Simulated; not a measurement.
# What HF and r²SCAN cost for C3H4BeO

C3H4BeO has 9 atoms, and is taken here as neutral and with spin multiplicity 1. A run at the r²SCAN-D4/def2-SVP level (85 basis functions) took 2.6 s, on 1 thread of an Arm Neoverse V1. Every run below took under ten seconds.

Neighbour distances include: C–O 1.39 Å, C–C 1.33 to 1.50 Å, Be–O 1.44 Å, Be–C 1.68 to 2.15 Å. Single points, run with an electronic-structure code. Each run used 1 thread of an Arm Neoverse V1.
- r²SCAN-D4 (def2-SVP, 85 functions; no search from other starts): 2.6 s; energy −206.40070 hartree
- HF (STO-3G, 29 functions): 0.32 s; energy −202.81676 hartree

No ratio is drawn from the two times, since the runs differ in settings.

The r²SCAN-D4/def2-SVP run was launched with `dft run input.yaml --threads 1 --pin off --max-ram 2610MiB --events-out events.jsonl --progress --plain --runs-dir runs`.

Each time is the wall time of a single run on a shared host, where other jobs can slow it. The program was a development build of December 2026, and later builds may differ in speed. Unless noted, its times include a search for a lower state from other starts. Results belong to these settings; their convergence is not shown here.
